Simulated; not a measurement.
# The cost of calculations on CClS

CClS (SMILES S=[C]Cl) has 3 atoms, and is taken here as neutral and with spin multiplicity 2. A run at the CCSD(T)/def2-TZVPP level took 21 s, on 2 threads of an Intel Xeon at 2.5 GHz (Skylake/Cascade Lake). Every run below took under five minutes.

Neighbour distances at the start: C–Cl 1.67 Å, C–S 1.56 Å. Geometry optimisations, run with an electronic-structure code. Settings: def2-TZVPP; unrestricted. Each run used 2 threads of an Intel Xeon at 2.5 GHz (Skylake/Cascade Lake).

| Method | Energy (hartree) | Dipole (D) | Wall time | Notes |
| --- | --- | --- | --- | --- |
| PBE-D4 | −896.06399 | 0.70 | 18 s |  |
| r²SCAN-D4 | −896.38285 | 0.68 | 32 s |  |
| B3LYP-D4 | −896.49415 | 0.64 | 26 s |  |
| B2PLYP | −896.17118 | – | 87 s | 11 frozen orbitals |

No ratio to PBE-D4 is drawn for r²SCAN-D4, B3LYP-D4 or B2PLYP, because of possibly different numbers of steps.

The geometry is the same as at the start above. Single points, run with an electronic-structure code. Settings: def2-TZVPP; unrestricted. Each run used 2 threads of an Intel Xeon at 2.5 GHz (Skylake/Cascade Lake).

| Method | Energy (hartree) | Correlation energy (hartree) | Wall time | Notes |
| --- | --- | --- | --- | --- |
| PBE-D4 | −896.06363 | – | 3.4 s |  |
| CCSD(T) | −895.40881 | −0.54716 | 21 s | 11 frozen orbitals |

No ratio is drawn from the two times, since the runs differ in settings. ⟨S²⟩ of the unrestricted determinant reaches 0.99, against 0.75 for a pure spin state. The T1 diagnostic reaches 0.047, so coupled cluster is less dependable here than usual.

Neighbour distances at the start: C–Cl 1.61 Å, C–S 1.55 Å. Geometry optimisation, computed with an electronic-structure code. Settings: def2-TZVPP; unrestricted. MP2 (11 frozen orbitals) took 62 s on 2 threads of an Intel Xeon at 2.5 GHz (Skylake/Cascade Lake). Result: energy −895.32087 hartree, correlation energy −0.48382 hartree.

The CCSD(T) run was launched with `dft run input.yaml --threads 2 --pin off --max-ram 5120MiB --backend cpu --events-out ev --progress --plain --runs-dir out`.

Times are wall-clock times, each measured once on a shared host, where other jobs can slow it. The program was a development build of December 2026, and later builds may differ in speed. Unless noted, its times include a search for a lower state from other starts. The results hold for the settings shown, and need not be converged.
